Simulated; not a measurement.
C2H8OSi2 at 11 levels of theory: results, times and hardware

C2H8OSi2 (SMILES CC(=O)[SiH2][SiH3]) has 13 atoms, and is taken here as neutral and with spin multiplicity 1. A run at the CCSD(T)/def2-TZVPP level (289 basis functions) needed 3.2 min, on 4 threads of an Arm Neoverse V2.

Neighbour distances include: Si–Si 2.34 Å, Si–C 1.94 Å, C–O 1.21 Å, C–C 1.50 Å. Single points, computed with an electronic-structure code. Each run used 4 threads of an Arm Neoverse V2.

Method      Basis                       Energy (hartree)  Correlation energy (hartree)  HOMO–LUMO gap (eV)  Dipole (D)  Wall time  Notes
BLYP-D4     def2-TZVPP (289 functions)  −735.25373        –                             3.16                –           2.1 s
revPBE-D4   def2-TZVPP (289 functions)  −735.15803        –                             3.13                –           2.0 s
B97M-V      def2-TZVPP (289 functions)  −735.12543        –                             3.75                –           9.0 s
r²SCAN-D4   def2-TZVPP (289 functions)  −735.15513        –                             3.54                2.35        4.5 s      also forces
HSE06-D4    def2-TZVPP (289 functions)  −734.85421        –                             4.80                –           3.4 s
PBE0-D4     def2-TZVPP (289 functions)  −734.87654        –                             5.58                –           3.0 s
r²SCAN0-D4  def2-TZVPP (289 functions)  −735.12633        –                             5.86                –           4.8 s
PBE-QIDH    def2-TZVPP (289 functions)  −734.67135        –                             –                   –           6.0 s      13 frozen orbitals
MP2         def2-QZVPP (551 functions)  −734.08069        −0.86962                      –                   –           24 s       13 frozen orbitals
RPA@PBE     def2-TZVPP (289 functions)  −734.52505        −1.41038                      –                   –           5.5 s      13 frozen orbitals
CCSD(T)     def2-TZVPP (289 functions)  −734.09230        −0.90626                      –                   –           3.2 min    13 frozen orbitals

At the same numerical settings on the same kind of machine, PBE-QIDH/def2-TZVPP took about 2.8 times as long as BLYP-D4/def2-TZVPP, RPA@PBE/def2-TZVPP about 2.6 times and CCSD(T)/def2-TZVPP about 90 times. No ratio to BLYP-D4/def2-TZVPP is drawn for r²SCAN-D4/def2-TZVPP or MP2/def2-QZVPP, since the runs differ in settings.

The CCSD(T)/def2-TZVPP run was launched with:
    dft run in.yaml --threads 4 --pin off --events-out ev --progress --plain --max-ram 10444MiB

Each time is the wall time of a single run on a shared host, where other jobs can slow it. The program was a development build of December 2026, and later builds may differ in speed. Unless noted, its times include a search for a lower state from other starts. The results hold for the settings shown, and need not be converged.
